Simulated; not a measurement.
Nb4O3: results and run times by method

Nb4O3 has 7 atoms, and is taken here with a charge of +1 and with spin multiplicity 2. A run at the RPA@PBE/def2-TZVP level (253 basis functions) finished in 31 s, on 4 threads of an Arm Neoverse V1, building on an earlier run. Every run below took under five minutes.

Neighbour distances: Nb–Nb 2.53 to 2.69 Å, Nb–O 1.89 to 1.93 Å. Single points, run with an electronic-structure code. Settings: def2-TZVP (253 functions); unrestricted; no search from other starts; core potential; started from an earlier run. Each one ran with 4 threads of an Arm Neoverse V1.

Method        Energy (hartree)  Correlation energy (hartree)  Wall time  Notes
PBE-D4        −453.61400        –                             14 s       also forces
r²SCAN-D4     −453.72132        –                             34 s
CAM-B3LYP-D4  −453.35563        –                             1.8 min
LC-ωPBE       −453.46045        –                             60 s
PBE0-D4       −453.38963        –                             29 s
PBE-QIDH      −453.02605        –                             69 s       3 frozen orbitals
MP2           −452.23641        −2.20072                      39 s       3 frozen orbitals
RPA@PBE       −453.09910        −3.29598                      31 s       3 frozen orbitals

No ratio to PBE-D4 is drawn for the higher levels, since the runs differ in settings. ⟨S²⟩ of the unrestricted determinant reaches 3.86, against 0.75 for a pure spin state.

The RPA@PBE run was launched with:
    dft run in.yaml --threads 4 --pin off --events-out ev --progress --plain --max-ram 4787MiB

Times are wall-clock times, each measured once on a host shared with other jobs, which makes it rough. The times of the program are those of a development build of December 2026. Results belong to these settings; their convergence is not shown here.
